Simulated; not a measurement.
# How long does HSE06 take for Li16Nb15SiO47?

The system is a supercell of composition Li16Nb15SiO47 with a charge of −1 per cell. A run at the HSE06 level (79 atoms, 1×1×1 k mesh) took 2.6 min, on 8 threads of an Intel Xeon at 2.5 GHz (Skylake/Cascade Lake), building on an earlier run.

Cell: 79 atoms, edges of 11.101 Å, angles of 55.7°, 11.04 Å³ per atom. Single points with forces, run with an electronic-structure code. Settings: no spin polarisation. Each one ran with 8 threads of an Intel Xeon at 2.5 GHz (Skylake/Cascade Lake).

| Method | Basis | k mesh | Gap (eV) | Largest force (eV/Å) | Wall time | Notes |
| --- | --- | --- | --- | --- | --- | --- |
| PBE | PAW (an earlier set), 420 eV | 2×2×2 shifted | 1.10 | 0.188 | 75 s | started from an earlier run; also populations and analysis of states |
| r²SCAN | PAW (an earlier set), 500 eV | 1×1×1 | 1.27 | 0.434 | 23 s |  |
| HSE06 | PAW (an earlier set), 420 eV | 1×1×1 | 1.88 | 1.038 | 2.6 min | started from an earlier run; also populations and analysis of states |

No ratio to PBE is drawn for r²SCAN or HSE06, since the runs differ in settings.

The HSE06 run was launched with `dft run input.yaml --threads 8 --pin off --max-ram 19783MiB --backend cpu --events-out ev --progress --plain --runs-dir out`.

Times are wall-clock times, each measured once on a shared host, where other jobs can slow it. The program was a development build of December 2026, and later builds may differ in speed. Gaps lie between the cell's highest filled and lowest empty level on the k mesh. The 1×1×1 mesh is coarse, and a denser one would cost more. Results belong to these settings; their convergence is not shown here.
